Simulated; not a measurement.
# C2H8GaNSi: results and run times by method

C2H8GaNSi (SMILES C[SiH]1N[CH]1[GaH2]) has 13 atoms, and is taken here as neutral and with spin multiplicity 1. A run at the CCSD(T)/def2-TZVPP level (295 basis functions) needed 4.4 s, on one NVIDIA H100 GPU and 2 threads of an AMD EPYC 7R13 (Zen 3). Every run below took under ten seconds.

Neighbour distances include: Ga–C 1.94 Å, Si–N 1.72 Å, Si–C 1.85 to 1.86 Å, C–N 1.51 Å. Single points, computed with an electronic-structure code. Each one ran with one NVIDIA H100 GPU and 2 threads of an AMD EPYC 7R13 (Zen 3).

| Method | Basis | Energy (hartree) | Correlation energy (hartree) | HOMO–LUMO gap (eV) | Dipole (D) | Wall time | Notes |
| --- | --- | --- | --- | --- | --- | --- | --- |
| PBE-D4 | def2-TZVPP (295 functions) | −2349.53505 | – | 3.17 | 3.05 | 2.6 s | also forces |
| r²SCAN-D4 | def2-TZVPP (295 functions) | −2350.03369 | – | 3.63 | 3.08 | 2.6 s | also forces |
| PBE0-D4 | def2-TZVPP (295 functions) | −2349.61806 | – | 5.10 | – | 3.2 s |  |
| ωB97M-V | def2-TZVPP (295 functions) | −2349.95173 | – | 8.93 | 2.97 | 3.6 s | also forces |
| ωB97X-V | def2-TZVPP (295 functions) | −2349.88539 | – | 9.24 | – | 3.0 s |  |
| B2PLYP | def2-TZVPP (295 functions) | −2349.53837 | – | – | – | 2.5 s | 17 frozen orbitals |
| MP2 | def2-QZVPP (570 functions) | −2348.29803 | −1.20317 | – | – | 6.5 s | 17 frozen orbitals |
| CCSD(T) | def2-TZVPP (295 functions) | −2348.02809 | −0.98943 | – | – | 4.4 s | 17 frozen orbitals |

No ratio to PBE-D4/def2-TZVPP is drawn for the higher levels, because of different settings or a GPU on a shared host.

The CCSD(T)/def2-TZVPP run was launched with `dft run in.yaml --threads 2 --pin off --events-out ev --progress --plain --max-ram 22528MiB --backend cuda --devices 0, --max-vram 18GiB`.

Each time is the wall time of a single run on a host shared with other jobs, which makes it rough. Other jobs may have used the GPU too. The program was a development build of December 2026, and later builds may differ in speed. Unless noted, its times include a search for a lower state from other starts. Results belong to these settings; their convergence is not shown here.
